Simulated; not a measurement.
The cost of calculations on SbP3

SbP3 has 4 atoms, and is taken here as neutral and with spin multiplicity 3, which need not be its ground state. A run at the PBE0-D4/def2-TZVP level (161 basis functions) finished in 52 s, on 4 threads of an Intel Xeon at 2.5 GHz.

Neighbour distances: Sb–P 2.52 Å, P–P 2.22 Å. Single points, run with an electronic-structure code. Settings: def2-TZVP (161 functions); unrestricted; no search from other starts; core potential. Hardware for each run: 4 threads of an Intel Xeon at 2.5 GHz.

Method     Energy (hartree)  Wall time  Notes
PBE-D4     −1263.85035       20 s       started from an earlier run
r²SCAN-D4  −1264.32324       25 s       started from an earlier run
PBE0-D4    −1263.93370       52 s

No ratio to PBE-D4 is drawn for r²SCAN-D4 or PBE0-D4, because of different settings or a start from an earlier run.

The PBE0-D4 run was launched with:
    dft run in.yaml --threads 4 --pin off --events-out ev --progress --plain --max-ram 3916MiB

Times are wall-clock times, each measured once on a host shared with other jobs, which makes it rough. The times of the program are those of a development build of December 2026. Results belong to these settings; their convergence is not shown here.
